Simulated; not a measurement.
# The cost of calculations on CH7GaSi

CH7GaSi (SMILES C[SiH2][GaH2]) has 10 atoms, and is taken here as neutral and with spin multiplicity 3, which need not be its ground state. A run at the MP2/cc-pVTZ level (205 basis functions) finished in 22 s, on 2 threads of an Arm Neoverse V1.

Neighbour distances include: Ga–Si 2.41 Å, Si–C 1.88 Å, Ga–H 1.58 Å, Si–H 1.49 Å. Single point, computed with an electronic-structure code. Settings: aug-cc-pVTZ (316 functions); unrestricted. r²SCAN-D4 took 46 s on 2 threads of an Arm Neoverse V1. Result: energy −2256.52894 hartree.

Another geometry was used too. Neighbour distances include: Ga–Si 2.83 Å, Si–C 2.02 Å, Ga–H 1.35 to 1.73 Å, Si–H 1.15 to 1.37 Å. The geometry need not be a minimum. Single point with forces, run with an electronic-structure code. Settings: cc-pVTZ (205 functions); unrestricted. MP2 (15 frozen orbitals) took 22 s on 2 threads of an Arm Neoverse V1. Result: energy −2254.41614 hartree, correlation energy −0.45652 hartree.

The MP2/cc-pVTZ run was launched with `dft run in.yaml --threads 2 --pin off --events-out ev --progress --plain --max-ram 4352MiB`.

Each time is the wall time of a single run on a shared host, where other jobs can slow it. The times of the program are those of a development build of December 2026. Unless noted, its times include a search for a lower state from other starts. The results hold for the settings shown, and need not be converged.
